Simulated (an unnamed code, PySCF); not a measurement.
# C5H4N2O2: results and run times by method

C5H4N2O2 (SMILES O=C(O)c1ncccn1) has 13 atoms, and is taken here as neutral and with spin multiplicity 1. A run at the CCSD(T)/def2-SVP level (146 basis functions) needed 47 s in the unnamed code, on 4 threads of an Arm Neoverse V1.

Neighbour distances include: C–O 1.20 to 1.33 Å, C–N 1.32 to 1.33 Å, C–C 1.39 to 1.50 Å, O–H 0.97 Å. NMR calculations, computed with PySCF 2.14.0 (with in-house routines). Settings: density fitting. Each one ran with 1 thread of an Arm Neoverse V1.

| Method | Basis | Mean C shielding (ppm) | Mean H shielding (ppm) | HOMO–LUMO gap (eV) | Notes |
| --- | --- | --- | --- | --- | --- |
| OLYP | pcSseg-1 (173 functions) | 33.1 | 23.40 | 3.13 | continuum solvent, chloroform |
| PW91 | pcSseg-1 (173 functions) | 26.8 | 23.63 | 2.97 |  |
| PBE0 | ANO-RCC-VDZP (146 functions) | 36.9 | 23.30 | 5.48 |  |

No ratio to OLYP/pcSseg-1 is drawn for PBE0/ANO-RCC-VDZP, since the runs differ in settings.

Another geometry was used too. Neighbour distances include: C–O 1.20 to 1.33 Å, C–N 1.33 Å, C–C 1.39 to 1.51 Å, O–H 0.97 Å. Single points, run with the unnamed code. Each run used 4 threads of an Arm Neoverse V1.

| Method | Basis | Energy (hartree) | Correlation energy (hartree) | Wall time | Notes |
| --- | --- | --- | --- | --- | --- |
| MP2 | def2-TZVPP (335 functions) | −452.09572 | −1.61825 | 11 s | 9 frozen orbitals |
| CCSD(T) | def2-SVP (146 functions) | −451.35012 | −1.39403 | 47 s | 9 frozen orbitals |

No cost ratio is given, since the runs differ in settings.

Neighbour distances include: C–O 1.20 to 1.33 Å, C–N 1.32 to 1.33 Å, C–C 1.39 to 1.50 Å, O–H 0.97 Å. Single point, run with the unnamed code. Settings: def2-SVP (146 functions); no search from other starts. r²SCAN-D4 took 1.8 s on 4 threads of an Arm Neoverse V1. Result: energy −452.31798 hartree.

The CCSD(T)/def2-SVP run was launched with `dft run input.yaml --threads 4 --pin off --max-ram 7830MiB --events-out events.jsonl --progress --plain --runs-dir runs`.

Each time is the wall time of a single run on a host shared with other jobs, which makes it rough. The times of the unnamed code are those of a development build of December 2026. Unless noted, its times include a search for a lower state from other starts. The results hold for the settings shown, and need not be converged.
